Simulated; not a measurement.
# C4H4OS: results and run times by method

C4H4OS (SMILES C#CC(S)C=O) has 10 atoms, and is taken here as neutral and with spin multiplicity 1. A run at the CCSD(T)/def2-SVP level (108 basis functions) took 20 s, on 2 threads of an Intel Xeon at 2.5 GHz (Skylake/Cascade Lake).

Neighbour distances include: C–S 1.86 Å, C–O 1.20 Å, C–C 1.21 to 1.53 Å, S–H 1.35 Å. Single points, computed with an electronic-structure code. Each one ran with 2 threads of an Intel Xeon at 2.5 GHz (Skylake/Cascade Lake).
- MP2 (def2-TZVPP, 253 functions; 10 frozen orbitals): 17 s; energy −627.23383 hartree, correlation energy −1.02671 hartree
- CCSD(T) (def2-SVP, 108 functions; 10 frozen orbitals): 20 s; energy −626.70593 hartree, correlation energy −0.90259 hartree

No ratio is drawn from the two times, since the runs differ in settings.

Another geometry was used too. Neighbour distances include: C–S 1.86 Å, C–O 1.19 Å, C–C 1.20 to 1.51 Å, S–H 1.33 Å. Single point, computed with an electronic-structure code. Settings: def2-SVP (108 functions); no search from other starts. r²SCAN-D4 took 3.3 s on 2 threads of an Intel Xeon at 2.5 GHz (Skylake/Cascade Lake). Result: energy −627.69515 hartree, HOMO–LUMO gap 4.08 eV.

The CCSD(T)/def2-SVP run was launched with `dft run input.yaml --threads 2 --pin off --max-ram 5220MiB --events-out events.jsonl --progress --plain --runs-dir runs`.

Each time is the wall time of a single run on a shared host, where other jobs can slow it. The program was a development build of December 2026, and later builds may differ in speed. Unless noted, its times include a search for a lower state from other starts. The results hold for the settings shown, and need not be converged.
